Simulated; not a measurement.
# CBF2Si: results and run times by method

CBF2Si (SMILES FB(F)C#[Si]) has 5 atoms, and is taken here as neutral and with spin multiplicity 2. A run at the MP2/def2-TZVPP level (166 basis functions) took 74 s, on 1 thread of an AMD EPYC (Zen 3).

Neighbour distances: Si–C 1.71 Å, B–F 1.33 Å, B–C 1.52 Å. Single points, run with an electronic-structure code. Settings: unrestricted. Hardware for each run: 1 thread of an AMD EPYC (Zen 3).

| Method | Basis | Energy (hartree) | Correlation energy (hartree) | Dipole (D) | Wall time | Notes |
| --- | --- | --- | --- | --- | --- | --- |
| PBE0 | def2-TZVPD (197 functions) | −551.86521 | – | 2.65 | 74 s | also forces |
| MP2 | def2-TZVPP (166 functions) | −551.30220 | −0.78787 | – | 74 s | 9 frozen orbitals |
| CCSD(T) | def2-SVP (74 functions) | −550.75163 | −0.66009 | – | 43 s | 9 frozen orbitals |

No ratio to PBE0/def2-TZVPD is drawn for MP2/def2-TZVPP or CCSD(T)/def2-SVP, since the runs differ in settings. ⟨S²⟩ of the unrestricted determinant reaches 0.92, against 0.75 for a pure spin state.

Another geometry was used too. Neighbour distances: Si–C 1.74 Å, B–F 1.33 to 1.35 Å, B–C 1.48 Å. Single point, run with an electronic-structure code. Settings: def2-SVP (74 functions); unrestricted; no search from other starts. r²SCAN-D4 took 7.5 s on 1 thread of an AMD EPYC (Zen 3). Result: energy −551.68760 hartree.

The MP2/def2-TZVPP run was launched with `dft run input.yaml --threads 1 --pin off --max-ram 2610MiB --events-out events.jsonl --progress --plain --runs-dir runs`.

Each time is the wall time of a single run on a shared host, where other jobs can slow it. The program was a development build of December 2026, and later builds may differ in speed. Unless noted, its times include a search for a lower state from other starts. The results hold for the settings shown, and need not be converged.
